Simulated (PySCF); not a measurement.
What HF and CCSD cost for MoH2O2F4

MoH2O2F4 (SMILES [OH][Mo]([OH])([F])([F])([F])[F]) has 9 atoms, and is taken here as neutral and with spin multiplicity 1. A run at the CCSD/STO-3G level (59 basis functions) finished in 8.1 s in PySCF, on 1 thread of an Intel Xeon at 2.5 GHz (Skylake/Cascade Lake). Every run below took under five minutes.

Neighbour distances: Mo–F 1.83 to 1.86 Å, Mo–O 1.83 to 1.84 Å, O–H 0.96 Å. Single points, run with PySCF 2.14.0. Hardware for each run: 1 thread of an Intel Xeon at 2.5 GHz (Skylake/Cascade Lake).

Method  Basis                     Energy (hartree)  Correlation energy (hartree)  HOMO–LUMO gap (eV)  Dipole (D)  Wall time  Notes
HF      def2-SVP (125 functions)  −615.77576        –                             13.58               3.59        59 s       core potential; also forces
PBE0    def2-SVP (125 functions)  −618.42879        –                             6.07                3.25        3.0 min    core potential; also forces
TPSSh   def2-SVP (125 functions)  −618.96649        –                             4.77                3.15        3.4 min    core potential; also forces
CCSD    STO-3G (59 functions)     −4477.49866       −0.41136                      –                   –           8.1 s      20 frozen orbitals

On like hardware and at like settings, PBE0/def2-SVP took about 3.1 times as long as HF/def2-SVP. No ratio to HF/def2-SVP is drawn for CCSD/STO-3G, since the runs differ in settings.

The CCSD/STO-3G run was launched with:
    OMP_NUM_THREADS=1 python job.py

Each time is the wall time of a single run on a shared host, where other jobs can slow it. The results hold for the settings shown, and need not be converged.
